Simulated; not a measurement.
# ScHf31O64 at 3 levels of theory: results, times and hardware

The system is a supercell of composition ScHf31O64 with a charge of −1 per cell. A run at the HSE06 level (96 atoms, 1×1×1 k mesh) finished in 23 s, on one NVIDIA H100 GPU and 4 threads of an AMD EPYC 7R13 (Zen 3), building on an earlier run.

Cell: 96 atoms, edges of 10.589, 11.438 and 10.203 Å, angles of 90°, 90° and 62.4°, 11.41 Å³ per atom. Single points with forces, computed with an electronic-structure code. Settings: no spin polarisation. Hardware for each run: one NVIDIA H100 GPU and 4 threads of an AMD EPYC 7R13 (Zen 3).

| Method | Basis | k mesh | Gap (eV) | Largest force (eV/Å) | Wall time | Notes |
| --- | --- | --- | --- | --- | --- | --- |
| PBE | PAW (an earlier set), 420 eV | 2×2×2 shifted | 4.48 | 0.034 | 19 s | started from an earlier run; also populations and analysis of states |
| r²SCAN | PAW (an earlier set), 500 eV | 1×1×1 | 4.96 | 0.157 | 5.2 s |  |
| HSE06 | PAW (an earlier set), 420 eV | 1×1×1 | 6.11 | 0.167 | 23 s | started from an earlier run; also populations and analysis of states |

No ratio to PBE is drawn for r²SCAN or HSE06, since the runs differ in settings.

Another structure of this composition, at the start: 96 atoms, edges of 10.192, 10.353 and 10.541 Å, angles of 90°, 99.6° and 90°, 11.42 Å³ per atom. Relaxation of the atoms, run with an electronic-structure code. Further output: populations and analysis of states. Settings: plane waves to 420 eV with PAW; a 1×1×1 shifted k mesh; no spin polarisation; symmetry off. HSE06 took 70 s on one NVIDIA GB200 GPU and 8 threads of an Arm Neoverse V2. Result: gap 6.01 eV.

The HSE06 (relaxation) run was launched with `dft run in.yaml --threads 8 --pin off --max-ram 118750MiB --runs-dir r --events-out ev --progress --plain --backend cuda --devices 0, --max-vram 170GiB`.

Each time is the wall time of a single run on a host shared with other jobs, which makes it rough. Other jobs may have used the GPU too. The program was a development build of December 2026, and later builds may differ in speed. Gaps lie between the cell's highest filled and lowest empty level on the k mesh. The results hold for the settings shown, and need not be converged.
